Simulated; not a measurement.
# The cost of calculations on AlSnSiH6

AlSnSiH6 (SMILES [AlH][SnH].[SiH4]) has 9 atoms, and is taken here as neutral and with spin multiplicity 2. A run at the r²SCAN-D4/def2-SVP level (92 basis functions) took 3.6 s, on 2 threads of an Arm Neoverse V2. Every run below took under ten seconds.

Neighbour distances: Al–Sn 2.50 Å, Sn–H 1.84 Å, Si–H 1.46 to 1.48 Å, Al–H 1.59 Å. No bond of normal length joins AlSnH2 and SiH4, which come within 2.66 Å. Single points, computed with an electronic-structure code. Settings: unrestricted. Each run used 2 threads of an Arm Neoverse V2.
- r²SCAN-D4 (def2-SVP, 92 functions; no search from other starts; core potential): 3.6 s; energy −749.60255 hartree
- HF (STO-3G, 51 functions): 0.66 s; energy −6491.25798 hartree

No cost ratio is given, since the runs differ in settings.

The r²SCAN-D4/def2-SVP run was launched with `dft run input.yaml --threads 2 --pin off --max-ram 4350MiB --events-out events.jsonl --progress --plain --runs-dir runs`.

Times are wall-clock times, each measured once on a shared host, where other jobs can slow it. The times of the program are those of a development build of December 2026. Unless noted, its times include a search for a lower state from other starts. The results hold for the settings shown, and need not be converged.
